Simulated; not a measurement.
C3H11ClOSi2 at 3 levels of theory: results, times and hardware

C3H11ClOSi2 (SMILES CC(C)[SiH](Cl)O[SiH3]) has 18 atoms, and is taken here as neutral and with spin multiplicity 1. A run at the CCSD(T)/def2-SVP level (165 basis functions) finished in 53 s, on 4 threads of an Arm Neoverse V1. Every run below took under a minute.

Neighbour distances include: Si–Cl 2.10 Å, Si–O 1.67 to 1.68 Å, Si–C 1.88 Å, C–C 1.54 Å. Single points, run with an electronic-structure code. Hardware for each run: 4 threads of an Arm Neoverse V1.

Method   Basis                       Energy (hartree)  Correlation energy (hartree)  Wall time  Notes
MP2      def2-TZVPP (404 functions)  −1233.71257       −1.20190                      16 s       19 frozen orbitals
CCSD(T)  def2-SVP (165 functions)    −1232.97863       −1.06140                      53 s       19 frozen orbitals

No ratio is drawn from the two times, since the runs differ in settings.

Another geometry was used too. Neighbour distances include: Si–Cl 2.01 Å, Si–O 1.61 to 1.63 Å, Si–C 1.91 Å, C–C 1.53 Å. Single point, computed with an electronic-structure code. Settings: def2-SVP (165 functions); no search from other starts. r²SCAN-D4 took 2.4 s on 4 threads of an Arm Neoverse V1. Result: energy −1234.81831 hartree.

The CCSD(T)/def2-SVP run was launched with:
    dft run input.yaml --threads 4 --pin off --max-ram 7830MiB --events-out events.jsonl --progress --plain --runs-dir runs

Times are wall-clock times, each measured once on a host shared with other jobs, which makes it rough. The times of the program are those of a development build of December 2026. Unless noted, its times include a search for a lower state from other starts. Results belong to these settings; their convergence is not shown here.
